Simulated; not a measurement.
# Timings for GeSiH4OCl2: PBEsol and PBE0

GeSiH4OCl2 has 9 atoms, and is taken here with a charge of −1 and with spin multiplicity 2. A run at the PBE0/def2-SVPD level (171 basis functions) took 12 s, on 2 threads of an Intel Xeon Platinum 8259CL (Cascade Lake).

Neighbour distances include: Ge–O 1.82 Å, Si–Cl 2.07 Å, Si–O 1.62 Å, Ge–H 1.54 Å. Single point, computed with an electronic-structure code. Settings: def2-SVPD (171 functions); unrestricted; no search from other starts. PBE0 took 12 s on 2 threads of an Intel Xeon Platinum 8259CL (Cascade Lake). Result: energy −3363.20968 hartree.

Another geometry was used too. Neighbour distances include: Ge–O 1.79 Å, Si–Cl 2.05 Å, Si–O 1.60 Å, Ge–H 1.53 Å. Single point, run with an electronic-structure code. Settings: aug-cc-pVTZ (347 functions); unrestricted; scalar-relativistic. PBEsol-D3(BJ)-ATM took 39 s on 4 threads of an AMD EPYC 7B13 (Zen 3). Result: energy −3380.46231 hartree.

The PBE0/def2-SVPD run was launched with `dft run input.yaml --threads 2 --pin off --max-ram 4350MiB --events-out events.jsonl --progress --plain --runs-dir runs`.

Each time is the wall time of a single run on a host shared with other jobs, which makes it rough. The times of the program are those of a development build of December 2026. Unless noted, its times include a search for a lower state from other starts. The results hold for the settings shown, and need not be converged.
